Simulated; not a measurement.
# The cost of calculations on C22

C22 has 22 atoms, and is taken here with a charge of +1 and with spin multiplicity 2. A run at the RPA@PBE/def2-SVP level (308 basis functions) finished in 7.0 s, on one NVIDIA H100 GPU and 2 threads of an AMD EPYC 7R13 (Zen 3), building on an earlier run. Every run below took under a minute.

Neighbour distances: C–C 1.27 to 1.55 Å. Single points, run with an electronic-structure code. Settings: unrestricted; no search from other starts; started from an earlier run. Each run used one NVIDIA H100 GPU and 2 threads of an AMD EPYC 7R13 (Zen 3).

| Method | Basis | Energy (hartree) | Correlation energy (hartree) | Wall time | Notes |
| --- | --- | --- | --- | --- | --- |
| PBE-D4 | def2-SVP (308 functions) | −835.63964 | – | 5.5 s |  |
| r²SCAN-D4 | def2-TZVP (682 functions) | −836.98790 | – | 11 s | density fitting |
| HSE06-D4 | def2-TZVP (682 functions) | −836.42061 | – | 9.0 s | density fitting |
| PBE0-D4 | def2-SVP (308 functions) | −835.60693 | – | 6.0 s |  |
| MP2 | def2-SVP (308 functions) | −833.68492 | −2.39082 | 4.0 s | 22 frozen orbitals |
| RPA@PBE | def2-SVP (308 functions) | −835.12343 | −4.20725 | 7.0 s | 22 frozen orbitals |

No ratio to PBE-D4/def2-SVP is drawn for the higher levels, because of different settings or a start from an earlier run. ⟨S²⟩ of the unrestricted determinant reaches 6.76, against 0.75 for a pure spin state.

The RPA@PBE/def2-SVP run was launched with `dft run in.yaml --threads 2 --pin off --events-out ev --progress --plain --max-ram 22528MiB --backend cuda --devices 0, --max-vram 18GiB`.

Each time is the wall time of a single run on a host shared with other jobs, which makes it rough. Other jobs may have used the GPU too. The times of the program are those of a development build of December 2026. Results belong to these settings; their convergence is not shown here.
